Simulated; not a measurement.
CH7FOSi2: results and run times by method

CH7FOSi2 (SMILES FCO[SiH2][SiH3]) has 12 atoms, and is taken here as neutral and with spin multiplicity 1. A run at the CCSD(T)/def2-TZVPP level (275 basis functions) needed 3.6 min, on 4 threads of an Arm Neoverse V1.

Neighbour distances include: Si–Si 2.35 Å, Si–O 1.67 Å, C–F 1.38 Å, C–O 1.37 Å. Single points, run with an electronic-structure code. Each one ran with 4 threads of an Arm Neoverse V1.

Method     Basis                       Energy (hartree)  Correlation energy (hartree)  HOMO–LUMO gap (eV)  Dipole (D)  Wall time  Notes
PBE-D4     def2-TZVPP (275 functions)  −795.97141        –                             5.55                1.14        2.8 s      also forces
r²SCAN-D4  def2-TZVPP (275 functions)  −796.34584        –                             6.12                1.20        5.5 s      also forces
PBE0-D4    def2-TZVPP (275 functions)  −796.03662        –                             7.68                –           3.4 s
ωB97M-V    def2-TZVPP (275 functions)  −796.37791        –                             11.57               1.24        13 s       also forces
ωB97X-V    def2-TZVPP (275 functions)  −796.34177        –                             12.07               –           9.5 s
B2PLYP     def2-TZVPP (275 functions)  −796.11711        –                             –                   –           6.5 s      13 frozen orbitals
MP2        def2-QZVPP (521 functions)  −795.25780        −0.97695                      –                   –           29 s       13 frozen orbitals
CCSD(T)    def2-TZVPP (275 functions)  −795.24181        −0.98900                      –                   –           3.6 min    13 frozen orbitals

On like hardware and at like settings, r²SCAN-D4/def2-TZVPP took about 2.0 times as long as PBE-D4/def2-TZVPP, and ωB97M-V/def2-TZVPP about 4.6 times. No ratio to PBE-D4/def2-TZVPP is drawn for the other higher levels, since the runs differ in settings.

The CCSD(T)/def2-TZVPP run was launched with:
    dft run in.yaml --threads 4 --pin off --events-out ev --progress --plain --max-ram 10444MiB

Each time is the wall time of a single run on a shared host, where other jobs can slow it. The times of the program are those of a development build of December 2026. Unless noted, its times include a search for a lower state from other starts. Results belong to these settings; their convergence is not shown here.
